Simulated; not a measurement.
# How long does B3LYP take for C6H8CuP?

C6H8CuP has 16 atoms, and is taken here with a charge of +1 and with spin multiplicity 2. A run at the B3LYP-D4/def2-TZVP level (316 basis functions) needed 68 s, on 4 threads of an Intel Xeon at 2.8 GHz, building on an earlier run.

Neighbour distances include: Cu–P 2.19 Å, Cu–C 1.90 Å, C–C 1.40 to 1.41 Å, P–H 1.42 Å. Single points, run with an electronic-structure code. Settings: def2-TZVP (316 functions); unrestricted; no search from other starts. Hardware for each run: 4 threads of an Intel Xeon at 2.8 GHz.

| Method | Energy (hartree) | Wall time | Notes |
| --- | --- | --- | --- |
| PBE-D4 | −2214.44968 | 17 s | started from an earlier run |
| B3LYP-D4 | −2215.23660 | 68 s | started from an earlier run |
| PBE0-D4 | −2214.48691 | 3.6 min |  |

No ratio to PBE-D4 is drawn for B3LYP-D4 or PBE0-D4, because of different settings or a start from an earlier run.

The B3LYP-D4 run was launched with `dft run in.yaml --threads 4 --pin off --events-out ev --progress --plain --max-ram 4787MiB`.

Each time is the wall time of a single run on a shared host, where other jobs can slow it. The times of the program are those of a development build of December 2026. The results hold for the settings shown, and need not be converged.
